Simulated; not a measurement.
# How long does r²SCAN take for SnGeSiH6?

SnGeSiH6 (SMILES [SiH3][GeH2][SnH]) has 9 atoms, and is taken here as neutral and with spin multiplicity 3, which need not be its ground state. A run at the r²SCAN-D4/def2-SVP level (106 basis functions) took 4.8 s, on 2 threads of an AMD EPYC 7R43 (Zen 3).

Neighbour distances include: Sn–Ge 2.66 Å, Ge–Si 2.39 Å, Sn–H 1.78 Å, Ge–H 1.55 Å. Single points, computed with an electronic-structure code. Settings: unrestricted. Each run used 2 threads of an AMD EPYC 7R43 (Zen 3).
- r²SCAN-D4 (def2-SVP, 106 functions; no search from other starts; core potential): 4.8 s; energy −2584.02771 hartree
- HF (STO-3G, 60 functions): 1.4 s; energy −8304.12334 hartree

No cost ratio is given, since the runs differ in settings.

The r²SCAN-D4/def2-SVP run was launched with `dft run input.yaml --threads 2 --pin off --max-ram 4350MiB --events-out events.jsonl --progress --plain --runs-dir runs`.

Times are wall-clock times, each measured once on a host shared with other jobs, which makes it rough. The program was a development build of December 2026, and later builds may differ in speed. Unless noted, its times include a search for a lower state from other starts. Results belong to these settings; their convergence is not shown here.
